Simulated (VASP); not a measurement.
# Timings for CaMg3O4: PBE, HSE06 and more

The system is a crystal of composition CaMg3O4. A run at the HSE06 level (8 atoms, 4×4×4 k mesh) finished in 14 min in VASP, on one NVIDIA H100 GPU and 1 MPI rank on an Intel Xeon Platinum 8481C (Sapphire Rapids).

Cell: 8 atoms, space group Pm-3m, edges of 4.446 Å, angles of 90°, 10.99 Å³ per atom. Single points, computed with VASP 6.6.1. Settings: no spin polarisation.
- LDA (plane waves to 600 eV with PAW (Ca_sv, Mg, O); 5×5×5 mesh; also fields on a grid): 24 s with 1 MPI rank on an Intel Xeon Platinum 8375C (Ice Lake); gap 3.26 eV, pressure −10.1 GPa
- PBE (plane waves to 600 eV with PAW (Ca_sv, Mg, O); 2×2×2 mesh; also fields on a grid): 13 s with 1 MPI rank on an AMD EPYC 9R14 (Zen 4); gap 3.33 eV, pressure 0.1 GPa
- r²SCAN (plane waves to 660 eV with PAW (Ca_sv, Mg, O); 5×5×5 mesh): 2.1 min with 1 MPI rank on an AMD EPYC 7R13 (Zen 3); gap 4.15 eV, pressure −4.5 GPa

No ratio to PBE is drawn for r²SCAN, since the runs differ in hardware and settings. The time of r²SCAN includes a first step with PBE, which took 30 s.

Another cell: 8 atoms, space group Pm-3m, edges of 4.403 Å, angles of 90°, 10.67 Å³ per atom. Single point, computed with VASP 6.6.1. Settings: plane waves to 520 eV with PAW (Ca_sv, Mg, O); a 4×4×4 k mesh; no spin polarisation. HSE06 (PRECFOCK = Fast) took 14 min on one NVIDIA H100 GPU and 1 MPI rank on an Intel Xeon Platinum 8481C (Sapphire Rapids). Result: gap 5.22 eV, pressure −0.4 GPa.

The time of HSE06 includes a first step with PBE, which took 37 s.

Each step of the HSE06 run was launched with `mpirun -np 1 vasp_std > vasp.out`.

Times are wall-clock times, each measured once on a host shared with other jobs, which makes it rough. Other jobs may have used the GPU too. Gaps are read on the k mesh, which can miss the band edges. The 2×2×2 mesh is coarse, and a denser one would cost more. The results hold for the settings shown, and need not be converged.
